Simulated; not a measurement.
# Mg8CuO8 at 2 levels of theory: results, times and hardware

The system is a supercell of composition Mg8CuO8. A relaxation of the atoms at the r²SCAN level (17 atoms, 2×2×2 k mesh) took 6.6 min, on 2 threads of an Intel Xeon at 2.5 GHz (Skylake/Cascade Lake). Every run below took under ten minutes.

Starting cell: 17 atoms, edges of 5.315 Å, angles of 60°, 6.24 Å³ per atom. Relaxation of the atoms, run with an electronic-structure code. Further output: fields on a grid. Settings: plane waves to 500 eV with PAW (an earlier set); a 2×2×2 k mesh; spin-polarised. r²SCAN took 6.6 min on 2 threads of an Intel Xeon at 2.5 GHz (Skylake/Cascade Lake). Result: no gap.

Another structure of this composition, at the start: 17 atoms, edges of 6.088 Å, angles of 60°, 9.39 Å³ per atom. Relaxation of the atoms, run with an electronic-structure code. Further output: fields on a grid. Settings: plane waves to 420 eV with PAW (an earlier set); a 2×2×2 k mesh; spin-polarised. PBE took 80 s on 2 threads of an Intel Xeon Platinum 8175M (Skylake). Result: no gap, net moment 0.24 μB.

The r²SCAN run was launched with `dft run input.yaml --threads 2 --pin off --max-ram 5120MiB --backend cpu --events-out ev --progress --plain --runs-dir out`.

Each time is the wall time of a single run on a host shared with other jobs, which makes it rough. The program was a development build of December 2026, and later builds may differ in speed. The 2×2×2 mesh is coarse, and a denser one would cost more. Some runs may not have reached the lowest state. The results hold for the settings shown, and need not be converged.
